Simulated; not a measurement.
# The cost of calculations on H4

H4 has 4 atoms, and is taken here as neutral and with spin multiplicity 1. A run at the CCSD(T)/cc-pVTZ level (56 basis functions) finished in 0.29 s, on 1 thread of an Intel Xeon at 2.7 GHz. Every run below took under ten seconds.

No bond of normal length joins H, H, H and H, which come within 0.78 Å. Single points, run with an electronic-structure code. Hardware for each run: 1 thread of an Intel Xeon at 2.7 GHz.

| Method | Basis | Energy (hartree) | Correlation energy (hartree) | Wall time | Notes |
| --- | --- | --- | --- | --- | --- |
| PBE | aug-pcseg-1 (36 functions) | −2.32543 | – | 0.22 s |  |
| RPBE | aug-pcseg-1 (36 functions) | −2.34894 | – | 0.28 s |  |
| B97M-V | aug-pcseg-1 (36 functions) | −2.33566 | – | 0.72 s |  |
| r²SCAN+rVV10 | aug-pcseg-1 (36 functions) | −2.32883 | – | 0.55 s |  |
| HF | aug-pcseg-1 (36 functions) | −2.25910 | – | 0.06 s |  |
| B3LYP-D3(BJ)-ATM | aug-pcseg-1 (36 functions) | −2.35205 | – | 0.30 s |  |
| ωB97M-V | aug-pcseg-1 (36 functions) | −2.31318 | – | 0.60 s |  |
| ωB97X-V | aug-pcseg-1 (36 functions) | −2.33809 | – | 0.65 s |  |
| B2PLYP | aug-pcseg-1 (36 functions) | −2.32905 | – | 0.28 s | no frozen orbitals |
| MP2 | aug-pcseg-1 (36 functions) | −2.31237 | −0.05328 | 0.08 s | no frozen orbitals |
| RPA@PBE | aug-pcseg-1 (36 functions) | −2.38541 | −0.12727 | 0.36 s | no frozen orbitals |
| CCSD(T) | aug-pcseg-1 (36 functions) | −2.32869 | −0.06959 | 0.22 s | no frozen orbitals |
| CCSD(T) | cc-pVTZ (56 functions) | −2.34326 | −0.07976 | 0.29 s | no frozen orbitals |

No ratio to PBE/aug-pcseg-1 is drawn for the higher levels, because of different settings or a very short run. MP2/aug-pcseg-1 gives 77 % of the correlation energy of CCSD(T)/aug-pcseg-1.

The CCSD(T)/cc-pVTZ run was launched with `dft run job.yaml --threads 1 --pin off --max-ram 2610MiB --events-out events.jsonl --progress --plain --runs-dir runs`.

Each time is the wall time of a single run on a host shared with other jobs, which makes it rough. The times of the program are those of a development build of December 2026. Unless noted, its times include a search for a lower state from other starts. The results hold for the settings shown, and need not be converged.
